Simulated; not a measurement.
# What PBE and r²SCAN cost for AuZn

The system is a crystal of composition AuZn. A relaxation of cell and atoms at the r²SCAN level (2 atoms, 6×6×6 k mesh) finished in 25 s, on 1 thread of an Arm Neoverse V2. Every run below took under a minute.

Starting cell: 2 atoms, space group P-6m2, edges of 3.277, 3.277 and 3.197 Å, angles of 90°, 90° and 120°, 14.87 Å³ per atom. Relaxations of cell and atoms, computed with an electronic-structure code. Settings: a 6×6×6 k mesh; no spin polarisation. Hardware for each run: 1 thread of an Arm Neoverse V2.
- PBE (plane waves to 420 eV with PAW): 8.4 s; relaxed volume 18.11 Å³/atom, no gap
- r²SCAN (plane waves to 500 eV with PAW): 25 s; relaxed volume 17.48 Å³/atom, no gap

No ratio is drawn from the two times, since the runs differ in settings.

The r²SCAN run was launched with `dft run input.yaml --threads 1 --pin off --max-ram 3072MiB --backend cpu --events-out ev --progress --plain --runs-dir out`.

Times are wall-clock times, each measured once on a shared host, where other jobs can slow it. The program was a development build of December 2026, and later builds may differ in speed. Results belong to these settings; their convergence is not shown here.
